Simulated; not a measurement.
The cost of calculations on MgSiP2

The system is a crystal of composition MgSiP2. A run at the HSE06 level (4 atoms, 6×6×4 k mesh) finished in 5.6 min, on 2 threads of an Intel Xeon at 2.5 GHz (Skylake/Cascade Lake). Every run below took under ten minutes.

Cell: 4 atoms, space group P3m1, edges of 3.861, 3.861 and 6.607 Å, angles of 90°, 90° and 120°, 21.33 Å³ per atom. Single points with forces and stress, computed with an electronic-structure code. Settings: a 6×6×4 k mesh; no spin polarisation.

Method  Basis        Gap (eV)  Pressure (GPa)  Largest force (eV/Å)  Wall time  Hardware                                                 Notes
PBE     PAW, 420 eV  none      1.5             0.217                 2.0 s      4 threads, Arm Neoverse N1
r²SCAN  PAW, 500 eV  0.06      0.0             0.017                 5.1 s      2 threads, Arm Neoverse V1
HSE06   PAW, 420 eV  0.37      −0.3            0.091                 5.6 min    2 threads, Intel Xeon at 2.5 GHz (Skylake/Cascade Lake)  also bands on a path and fields on a grid
PBE0    PAW, 420 eV  1.02      −0.5            0.105                 5.4 min    2 threads, Intel Xeon at 2.5 GHz (Skylake/Cascade Lake)  also bands on a path

No ratio to PBE is drawn for r²SCAN, HSE06 or PBE0, since the runs differ in hardware and settings. HSE06 gives a gap of 0.37 eV where PBE gives none.

The starting cell is the same as above. Relaxation of cell and atoms, computed with an electronic-structure code. Settings: plane waves to 420 eV with PAW; a 6×6×2 k mesh; no spin polarisation. HSE06 took 4.7 min on 2 threads of an Intel Xeon at 2.5 GHz (Skylake/Cascade Lake). Result: relaxed volume 21.23 Å³/atom, gap 0.38 eV.

Starting cell: 4 atoms, space group P3m1, edges of 3.891, 3.891 and 6.634 Å, angles of 90°, 90° and 120°, 21.74 Å³ per atom. Relaxations of cell and atoms, run with an electronic-structure code. Settings: a 12×12×4 k mesh; no spin polarisation. Each run used 2 threads of an Intel Xeon at 2.5 GHz (Skylake/Cascade Lake).

Method  Basis        Relaxed volume (Å³/atom)  Gap (eV)  Wall time
LDA     PAW, 420 eV  20.64                     none      51 s
r²SCAN  PAW, 500 eV  21.33                     0.06      1.9 min

No ratio is drawn from the two times, since the runs differ in settings.

The HSE06 (single point) run was launched with:
    dft run input.yaml --threads 2 --pin off --max-ram 2211MiB --backend cpu --events-out ev --progress --plain --runs-dir out

Each time is the wall time of a single run on a shared host, where other jobs can slow it. The times of the program are those of a development build of December 2026. Gaps are read on the k mesh, which can miss the band edges. Results belong to these settings; their convergence is not shown here.
